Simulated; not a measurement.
# Timings for VSCl3: LDA, CCSD(T) and more

VSCl3 (SMILES [S]=[V]([Cl])([Cl])[Cl]) has 5 atoms, and is taken here as neutral and with spin multiplicity 1. A run at the CCSD(T)/def2-TZVPP level (232 basis functions) finished in 3.9 min, on 4 threads of an Arm Neoverse V1. Every run below took under five minutes.

Neighbour distances: V–Cl 2.12 Å, V–S 1.98 Å. Single points, computed with an electronic-structure code. Each one ran with 4 threads of an Arm Neoverse V1.

| Method | Basis | Energy (hartree) | Correlation energy (hartree) | HOMO–LUMO gap (eV) | Dipole (D) | Wall time | Notes |
| --- | --- | --- | --- | --- | --- | --- | --- |
| LDA | def2-TZVPP (232 functions) | −2715.15323 | – | 2.37 | – | 1.8 s |  |
| revPBE-D4 | def2-TZVPP (232 functions) | −2722.68069 | – | 2.44 | – | 3.3 s |  |
| B97M-V | def2-TZVPP (232 functions) | −2722.37432 | – | 2.71 | – | 11 s |  |
| r²SCAN-D4 | def2-TZVPP (232 functions) | −2722.93900 | – | 2.66 | 0.12 | 8.5 s | also forces |
| HSE06-D4 | def2-TZVPP (232 functions) | −2722.20636 | – | 3.65 | – | 7.0 s |  |
| PBE0-D4 | def2-TZVPP (232 functions) | −2722.24394 | – | 4.43 | – | 5.5 s |  |
| r²SCAN0-D4 | def2-TZVPP (232 functions) | −2722.84096 | – | 4.61 | – | 9.0 s |  |
| PBE-QIDH | def2-TZVPP (232 functions) | −2721.81561 | – | – | – | 12 s | 25 frozen orbitals |
| MP2 | def2-QZVPP (373 functions) | −2720.62248 | −1.55288 | – | – | 1.7 min | 25 frozen orbitals |
| RPA@PBE | def2-TZVPP (232 functions) | −2720.96545 | −2.07830 | – | – | 6.0 s | 25 frozen orbitals |
| CCSD(T) | def2-TZVPP (232 functions) | −2720.46950 | −1.46709 | – | – | 3.9 min | 25 frozen orbitals |

With matching settings and hardware, PBE-QIDH/def2-TZVPP took about 6.6 times as long as LDA/def2-TZVPP, RPA@PBE/def2-TZVPP about 3.4 times and CCSD(T)/def2-TZVPP about 130 times. No ratio to LDA/def2-TZVPP is drawn for r²SCAN-D4/def2-TZVPP or MP2/def2-QZVPP, since the runs differ in settings.

The CCSD(T)/def2-TZVPP run was launched with `dft run in.yaml --threads 4 --pin off --events-out ev --progress --plain --max-ram 10444MiB`.

Times are wall-clock times, each measured once on a shared host, where other jobs can slow it. The program was a development build of December 2026, and later builds may differ in speed. Unless noted, its times include a search for a lower state from other starts. The results hold for the settings shown, and need not be converged.
